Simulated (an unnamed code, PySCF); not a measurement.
# What LDA and CCSD(T) cost for BSiNH4S

BSiNH4S (SMILES S[SiH]1BN1) has 8 atoms, and is taken here as neutral and with spin multiplicity 1. A run at the CCSD(T)/def2-TZVPP level (202 basis functions) took 1.7 min in the unnamed code, on 2 threads of an Arm Neoverse N1.

Neighbour distances include: Si–S 2.13 Å, Si–N 1.75 Å, B–Si 1.92 Å, B–N 1.38 Å. Single points, run with the unnamed code. Hardware for each run: 2 threads of an Arm Neoverse N1.

| Method | Basis | Energy (hartree) | Correlation energy (hartree) | HOMO–LUMO gap (eV) | Dipole (D) | Wall time | Notes |
| --- | --- | --- | --- | --- | --- | --- | --- |
| LDA | def2-TZVPP (202 functions) | −766.50599 | – | 4.21 | – | 2.6 s |  |
| BLYP-D4 | def2-TZVPP (202 functions) | −769.75595 | – | 4.36 | – | 4.7 s |  |
| B97M-V | def2-TZVPP (202 functions) | −769.60784 | – | 4.90 | – | 19 s |  |
| r²SCAN-D4 | def2-TZVPP (202 functions) | −769.68008 | – | 4.86 | 1.94 | 11 s | also forces |
| HSE06-D4 | def2-TZVPP (202 functions) | −769.40548 | – | 5.65 | – | 6.5 s |  |
| LC-ωPBE | def2-TZVPP (202 functions) | −769.51340 | – | 11.29 | – | 5.5 s |  |
| PBE0-D4 | def2-TZVPP (202 functions) | −769.42443 | – | 6.43 | – | 6.0 s |  |
| B2PLYP | def2-TZVPP (202 functions) | −769.46107 | – | – | – | 11 s | 12 frozen orbitals |
| MP2 | def2-QZVPP (374 functions) | −768.67948 | −0.64419 | – | – | 34 s | 12 frozen orbitals |
| RPA@PBE | def2-TZVPP (202 functions) | −768.98267 | −1.01962 | – | – | 9.5 s | 12 frozen orbitals |
| CCSD(T) | def2-TZVPP (202 functions) | −768.68089 | −0.66965 | – | – | 1.7 min | 12 frozen orbitals |

With matching settings and hardware, B2PLYP/def2-TZVPP took about 4.1 times as long as LDA/def2-TZVPP, RPA@PBE/def2-TZVPP about 3.7 times and CCSD(T)/def2-TZVPP about 39 times. No ratio to LDA/def2-TZVPP is drawn for r²SCAN-D4/def2-TZVPP or MP2/def2-QZVPP, since the runs differ in settings.

Neighbour distances include: Si–S 2.13 Å, Si–N 1.75 Å, B–Si 1.92 Å, B–N 1.38 Å. The geometry need not be a minimum. Single points, computed with PySCF 2.14.0.

| Method | Basis | Energy (hartree) | Correlation energy (hartree) | HOMO–LUMO gap (eV) | Dipole (D) | Notes |
| --- | --- | --- | --- | --- | --- | --- |
| CAM-QTP01 | STO-6G (32 functions) | −768.22432 | – | 12.81 | 1.82 | sfX2C; density fitting with def2-universal-jkfit |
| MP2 | cc-pV(T+d)Z (194 functions) | −768.86637 | −0.84538 | – | – | density fitting with aug-cc-pvtz-jkfit |
| CCSD(T) | 6-31G* (72 functions) | −768.40044 | −0.49381 | – | – | 12 frozen orbitals |

No ratio to CAM-QTP01/STO-6G is drawn for MP2/cc-pV(T+d)Z or CCSD(T)/6-31G*, since the runs differ in hardware or settings.

The CCSD(T)/def2-TZVPP run was launched with `dft run in.yaml --threads 2 --pin off --events-out ev --progress --plain --max-ram 4352MiB`.

Each time is the wall time of a single run on a shared host, where other jobs can slow it. The times of the unnamed code are those of a development build of December 2026. Unless noted, its times include a search for a lower state from other starts. The results hold for the settings shown, and need not be converged.
